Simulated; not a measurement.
CH8OSSi2: results and run times by method

CH8OSSi2 (SMILES [SiH3]OC([SiH3])S) has 13 atoms, and is taken here as neutral and with spin multiplicity 1. A run at the CCSD(T)/def2-TZVPP level (300 basis functions) took 2.8 min, on 4 threads of an Intel Xeon Platinum 8488C (Sapphire Rapids). Every run below took under five minutes.

Neighbour distances include: Si–O 1.66 Å, C–S 1.82 Å, Si–C 1.90 Å, C–O 1.40 Å. Single points, run with an electronic-structure code. Hardware for each run: 4 threads of an Intel Xeon Platinum 8488C (Sapphire Rapids).

Method     Basis                       Energy (hartree)  Correlation energy (hartree)  HOMO–LUMO gap (eV)  Dipole (D)  Wall time  Notes
PBE-D4     def2-TZVPP (300 functions)  −1094.80268       –                             5.04                0.27        2.6 s      also forces
r²SCAN-D4  def2-TZVPP (300 functions)  −1095.26899       –                             5.61                0.31        4.4 s      also forces
B3LYP-D4   def2-TZVPP (300 functions)  −1095.49817       –                             6.70                0.29        6.0 s      also forces
PBE0-D4    def2-TZVPP (300 functions)  −1094.90198       –                             7.15                –           3.7 s
ωB97X-V    def2-TZVPP (300 functions)  −1095.22552       –                             11.53               –           8.0 s
B2PLYP     def2-TZVPP (300 functions)  −1094.95146       –                             –                   –           6.5 s      17 frozen orbitals
MP2        def2-QZVPP (564 functions)  −1093.82599       −0.90661                      –                   –           26 s       17 frozen orbitals
CCSD(T)    def2-TZVPP (300 functions)  −1093.82784       −0.94370                      –                   –           2.8 min    17 frozen orbitals

With matching settings and hardware, r²SCAN-D4/def2-TZVPP took about 1.7 times as long as PBE-D4/def2-TZVPP, and B3LYP-D4/def2-TZVPP about 2.3 times. No ratio to PBE-D4/def2-TZVPP is drawn for the other higher levels, since the runs differ in settings.

The CCSD(T)/def2-TZVPP run was launched with:
    dft run in.yaml --threads 4 --pin off --events-out ev --progress --plain --max-ram 10444MiB

Each time is the wall time of a single run on a host shared with other jobs, which makes it rough. The times of the program are those of a development build of December 2026. Unless noted, its times include a search for a lower state from other starts. Results belong to these settings; their convergence is not shown here.
